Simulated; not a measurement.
Timings for NaBr: r²SCAN and HSE06

The system is a periodic cell of composition NaBr. A run at the HSE06 level (64 atoms, 1×1×1 k mesh) finished in 44 s, on one NVIDIA H100 GPU and 4 threads of an AMD EPYC 7R13 (Zen 3). Every run below took under a minute.

Cell: 64 atoms, space group Fm-3m, edges of 11.854 Å, angles of 90°, 26.03 Å³ per atom. Single points with forces, populations and analysis of states, computed with an electronic-structure code. Settings: a 1×1×1 k mesh; no spin polarisation. Each run used one NVIDIA H100 GPU and 4 threads of an AMD EPYC 7R13 (Zen 3).

Method  Basis        Gap (eV)  Wall time
r²SCAN  PAW, 500 eV  5.02      17 s
HSE06   PAW, 420 eV  5.45      44 s

No ratio is drawn from the two times, since the runs differ in settings.

The HSE06 run was launched with:
    dft run in.yaml --threads 4 --pin off --max-ram 61750MiB --runs-dir r --events-out ev --progress --plain --backend cuda --devices 0, --max-vram 37GiB

Times are wall-clock times, each measured once on a host shared with other jobs, which makes it rough. Other jobs may have used the GPU too. The program was a development build of December 2026, and later builds may differ in speed. Gaps are read on the k mesh, which can miss the band edges. Results belong to these settings; their convergence is not shown here.
